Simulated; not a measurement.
# PbS2 at 10 levels of theory: results, times and hardware

PbS2 has 3 atoms, and is taken here with a charge of −1 and with spin multiplicity 2. A run at the CCSD(T)/def2-TZVPPD level (158 basis functions) finished in 33 s, on 4 threads of an Arm Neoverse V2, building on an earlier run. Every run below took under a minute.

Neighbour distances: Pb–S 2.43 Å. Single points, run with an electronic-structure code. Settings: unrestricted; no search from other starts; core potential; started from an earlier run. Each one ran with 4 threads of an Arm Neoverse V2.

| Method | Basis | Energy (hartree) | Correlation energy (hartree) | Wall time | Notes |
| --- | --- | --- | --- | --- | --- |
| PBE-D4 | def2-TZVPD (148 functions) | −989.09954 | – | 2.1 s |  |
| revPBE-D4 | def2-TZVPD (148 functions) | −989.34476 | – | 2.1 s |  |
| r²SCAN-D4 | def2-TZVPD (148 functions) | −989.43515 | – | 5.5 s |  |
| PBE0-D4 | def2-TZVPD (148 functions) | −989.11776 | – | 3.8 s | also forces |
| ωB97M-V | def2-TZVPD (148 functions) | −989.26988 | – | 14 s |  |
| ωB97X-V | def2-TZVPD (148 functions) | −989.22456 | – | 18 s |  |
| PBE-QIDH | def2-TZVPD (148 functions) | −988.71055 | – | 6.0 s | 14 frozen orbitals |
| MP2 | def2-TZVPD (148 functions) | −987.74280 | −0.74010 | 2.7 s | 14 frozen orbitals |
| RPA@PBE | def2-TZVPD (148 functions) | −988.02689 | −1.08056 | 3.8 s | 14 frozen orbitals |
| CCSD(T) | def2-TZVPPD (158 functions) | −987.77889 | −0.77614 | 33 s | 14 frozen orbitals |

No ratio to PBE-D4/def2-TZVPD is drawn for the higher levels, because of different settings or a start from an earlier run.

The CCSD(T)/def2-TZVPPD run was launched with `dft run in.yaml --threads 4 --pin off --events-out ev --progress --plain --max-ram 3916MiB`.

Each time is the wall time of a single run on a host shared with other jobs, which makes it rough. The program was a development build of December 2026, and later builds may differ in speed. Results belong to these settings; their convergence is not shown here.
